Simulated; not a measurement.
What HF and r²SCAN cost for GaAlGeH3F

GaAlGeH3F has 7 atoms, and is taken here as neutral and with spin multiplicity 1. A run at the r²SCAN-D4/def2-SVP level (111 basis functions) needed 0.98 s, on 2 threads of an Intel Xeon 6975P-C (Granite Rapids). Every run below took under ten seconds.

Neighbour distances include: Al–Ge 2.36 Å, Ga–Al 2.92 Å, Ga–F 1.81 Å, Ge–H 1.65 to 1.70 Å. Single points, computed with an electronic-structure code. Hardware for each run: 2 threads of an Intel Xeon 6975P-C (Granite Rapids).

Method     Basis                     Energy (hartree)  HOMO–LUMO gap (eV)  Wall time  Notes
r²SCAN-D4  def2-SVP (111 functions)  −4345.17685       2.58                0.98 s     no search from other starts
HF         STO-3G (53 functions)     −4291.25261       –                   0.86 s

No ratio is drawn from the two times, since the runs differ in settings.

The r²SCAN-D4/def2-SVP run was launched with:
    dft run input.yaml --threads 2 --pin off --max-ram 4350MiB --events-out events.jsonl --progress --plain --runs-dir runs

Each time is the wall time of a single run on a host shared with other jobs, which makes it rough. The program was a development build of December 2026, and later builds may differ in speed. Unless noted, its times include a search for a lower state from other starts. The results hold for the settings shown, and need not be converged.
